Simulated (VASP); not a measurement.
# Zn16HSe15: results and run times by method

The system is a supercell of composition Zn16HSe15 with a charge of +1 per cell. A run at the HSE06 level (32 atoms, 1×1×1 shifted k mesh) needed 68 min in VASP, with 1 MPI rank on an Intel Xeon Platinum 8259CL (Cascade Lake).

Cell: 32 atoms, edges of 9.812 Å, angles of 109.5°, 22.72 Å³ per atom. Single points with forces and stress, computed with VASP 6.6.1. Settings: a 1×1×1 shifted k mesh; no spin polarisation. Each run used 1 MPI rank on an Intel Xeon Platinum 8259CL (Cascade Lake).

| Method | Basis | Largest force (eV/Å) | Wall time | Notes |
| --- | --- | --- | --- | --- |
| PBE | PAW (H, Se, Zn), 400 eV | 0.025 | 7.2 min |  |
| r²SCAN | PAW (H, Se, Zn), 440 eV | 0.104 | 31 min |  |
| HSE06 | PAW (H, Se, Zn), 400 eV | 0.139 | 68 min | PRECFOCK = Fast |

On like hardware and at like settings, HSE06 took about 9.5 times as long as PBE. No ratio to PBE is drawn for r²SCAN, since the runs differ in settings. The times of r²SCAN and HSE06 include a first step with PBE, which took 8.1 min and 6.2 min.

Each step of the HSE06 run was launched with `mpirun -np 1 vasp_std > vasp.out`.

Each time is the wall time of a single run on a shared host, where other jobs can slow it. The 1×1×1 mesh is coarse, and a denser one would cost more. The results hold for the settings shown, and need not be converged.
